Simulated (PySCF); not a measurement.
# What B97-2 and B3LYP cost for C7H8O

C7H8O (SMILES CC=C1C=COC=C1) has 16 atoms, and is taken here as neutral and with spin multiplicity 1. A run at the B3LYP/def2-SVP level (152 basis functions) needed 9.5 s in PySCF, on 1 thread of an AMD EPYC 7R43 (Zen 3).

Neighbour distances: C–O 1.36 Å, C–C 1.33 to 1.49 Å, C–H 1.08 to 1.09 Å. NMR calculation, run with PySCF 2.14.0 (with in-house routines). Settings: pcSseg-1 (176 functions); density fitting; continuum solvent, chloroform. B97-2 took 30 s on 1 thread of an AMD EPYC 7R43 (Zen 3). Result: mean C shielding 75.4 ppm, mean H shielding 27.40 ppm, HOMO–LUMO gap 5.02 eV.

The geometry is the same as above. Single point, computed with PySCF 2.14.0 (with in-house routines). Settings: def2-SVP (152 functions); density fitting; continuum solvent, chloroform. B3LYP took 9.5 s on 1 thread of an AMD EPYC 7R43 (Zen 3). Result: energy −346.48679 hartree, HOMO–LUMO gap 4.94 eV, dipole 0.18 D.

Each time is the wall time of a single run on a shared host, where other jobs can slow it. The results hold for the settings shown, and need not be converged.
